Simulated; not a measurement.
Timings for AlSiH2O2: HF and r²SCAN

AlSiH2O2 (SMILES O=[Si][AlH][OH]) has 6 atoms, and is taken here as neutral and with spin multiplicity 2. A run at the r²SCAN-D4/def2-SVP level (74 basis functions) took 7.5 s, on 1 thread of an AMD EPYC (Zen 3). Every run below took under ten seconds.

Neighbour distances include: Al–Si 2.44 Å, Si–O 1.52 Å, Al–O 1.66 Å, Al–H 1.56 Å. Single points, run with an electronic-structure code. Settings: unrestricted. Each one ran with 1 thread of an AMD EPYC (Zen 3).

Method     Basis                    Energy (hartree)  Wall time  Notes
r²SCAN-D4  def2-SVP (74 functions)  −683.15554        7.5 s      no search from other starts
HF         STO-3G (30 functions)    −673.36633        4.5 s

No ratio is drawn from the two times, since the runs differ in settings. ⟨S²⟩ of the unrestricted determinant reaches 1.32, against 0.75 for a pure spin state.

The r²SCAN-D4/def2-SVP run was launched with:
    dft run input.yaml --threads 1 --pin off --max-ram 2610MiB --events-out events.jsonl --progress --plain --runs-dir runs

Times are wall-clock times, each measured once on a shared host, where other jobs can slow it. The times of the program are those of a development build of December 2026. Unless noted, its times include a search for a lower state from other starts. The results hold for the settings shown, and need not be converged.
